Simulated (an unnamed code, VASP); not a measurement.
# What PBE and PBE0 cost for TiB

The system is a crystal of composition TiB. A run at the PBE0 level (2 atoms, 8×8×8 k mesh) took 12 s in the unnamed code, on 4 threads of an Arm Neoverse V1.

Cell: 2 atoms, space group F-43m, edges of 2.971 Å, angles of 60°, 9.27 Å³ per atom. Single points with forces and stress, computed with the unnamed code. Settings: no spin polarisation. Each one ran with 4 threads of an Arm Neoverse V1.

| Method | Basis | k mesh | Gap (eV) | Pressure (GPa) | Wall time | Notes |
| --- | --- | --- | --- | --- | --- | --- |
| PBE | PAW, 420 eV | 10×10×10 | none | 119.9 | 0.47 s |  |
| revPBE | PAW, 420 eV | 10×10×10 | none | 123.6 | 0.54 s |  |
| r²SCAN | PAW, 500 eV | 10×10×10 | none | 121.1 | 1.1 s |  |
| PBE0 | PAW, 420 eV | 8×8×8 | none | 118.6 | 12 s | also DOS and populations |

No ratio to PBE is drawn for r²SCAN or PBE0, since the runs differ in settings.

The starting cell is the same as above. Relaxations of cell and atoms, computed with the unnamed code. Settings: an 8×8×8 k mesh; no spin polarisation.

| Method | Basis | Relaxed volume (Å³/atom) | Gap (eV) | Wall time | Hardware |
| --- | --- | --- | --- | --- | --- |
| LDA | PAW, 420 eV | 14.33 | none | 8.7 s | 1 thread, Arm Neoverse V2 |
| r²SCAN | PAW, 500 eV | 15.15 | none | 21 s | 1 thread, virtual AMD Turin (Zen 5) |

No ratio is drawn from the two times, since the runs differ in hardware and settings.

The cell is the same as at the start above. Single points, computed with VASP 6.6.1. Settings: an 8×8×8 k mesh; no spin polarisation.

| Method | Basis | Gap (eV) | Pressure (GPa) | Hardware | Notes |
| --- | --- | --- | --- | --- | --- |
| PBE | PAW (B, Ti_sv), 520 eV | none | 119.5 | 1 MPI rank, Intel Xeon 6975P-C (Granite Rapids) |  |
| r²SCAN | PAW (B, Ti_sv), 520 eV | none | 122.0 | 1 MPI rank, AMD EPYC 7R13 (Zen 3) | also fields on a grid |
| PBE0 | PAW (B, Ti_sv), 420 eV | none | 116.9 | 1 MPI rank, Intel Xeon Platinum 8375C (Ice Lake) | also fields on a grid |

The PBE0 (unnamed code) run was launched with `dft run input.yaml --threads 4 --pin off --max-ram 8192MiB --backend cpu --events-out ev --progress --plain --runs-dir out`.

Times are wall-clock times, each measured once on a host shared with other jobs, which makes it rough. The times of the unnamed code are those of a development build of December 2026. The results hold for the settings shown, and need not be converged.
